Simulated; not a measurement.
# C2H4GaIO at 2 levels of theory: results, times and hardware

C2H4GaIO has 9 atoms, and is taken here with a charge of +1 and with spin multiplicity 2. A run at the PBE0-D3(BJ)/ANO-RCC-VTZP level (257 basis functions) needed 2.4 min, on 4 threads of an Arm Neoverse V2. Every run below took under five minutes.

Neighbour distances include: Ga–I 2.45 Å, Ga–O 1.77 Å, Ga–C 1.92 to 2.35 Å, C–O 1.25 Å. No bond of normal length joins C2H3GaIO and H, which come within 1.34 Å. The geometry need not be a minimum. Single point with forces, computed with an electronic-structure code. Settings: ANO-RCC-VTZP (257 functions); unrestricted. PBE0-D3(BJ) took 2.4 min on 4 threads of an Arm Neoverse V2. Result: energy −9212.37515 hartree.

Another geometry was used too. Neighbour distances include: Ga–I 2.36 Å, Ga–O 1.75 Å, Ga–C 1.90 to 2.27 Å, C–O 1.38 Å. The geometry need not be a minimum. Single point with forces, run with an electronic-structure code. Settings: def2-mTZVP (146 functions); unrestricted; core potential. PBEsol-D4 took 22 s on 4 threads of an Arm Neoverse V2. Result: energy −2373.26715 hartree.

The PBE0-D3(BJ)/ANO-RCC-VTZP run was launched with `dft run in.yaml --threads 4 --pin off --events-out ev --progress --plain --max-ram 10444MiB`.

Each time is the wall time of a single run on a host shared with other jobs, which makes it rough. The program was a development build of December 2026, and later builds may differ in speed. Unless noted, its times include a search for a lower state from other starts. The results hold for the settings shown, and need not be converged.
